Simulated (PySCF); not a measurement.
# C6H8N2O at 3 levels of theory: results, times and hardware

C6H8N2O (SMILES CCOc1cnccn1) has 17 atoms, and is taken here as neutral and with spin multiplicity 1. An NMR calculation at the PBE0/pcSseg-1 level (193 basis functions) needed 23 s in PySCF, on 1 thread of an Arm Neoverse V2. Every run below took under a minute.

Neighbour distances: C–O 1.33 to 1.43 Å, C–N 1.31 to 1.33 Å, C–C 1.38 to 1.52 Å, C–H 1.08 to 1.10 Å. NMR calculations, run with PySCF 2.14.0 (with in-house routines). Settings: density fitting. Each run used 1 thread of an Arm Neoverse V2.

| Method | Basis | Mean C shielding (ppm) | Mean H shielding (ppm) | HOMO–LUMO gap (eV) | Wall time | Notes |
| --- | --- | --- | --- | --- | --- | --- |
| B97-D | def2-SVPD (247 functions) | 86.9 | 27.18 | 3.69 | 43 s |  |
| B97-2 | pcSseg-1 (193 functions) | 75.0 | 27.00 | 5.58 | 21 s |  |
| PBE0 | pcSseg-1 (193 functions) | 73.7 | 26.86 | 5.87 | 23 s | also field gradients |

No ratio to B97-D/def2-SVPD is drawn for B97-2/pcSseg-1 or PBE0/pcSseg-1, since the runs differ in settings.

Times are wall-clock times, each measured once on a shared host, where other jobs can slow it. Results belong to these settings; their convergence is not shown here.
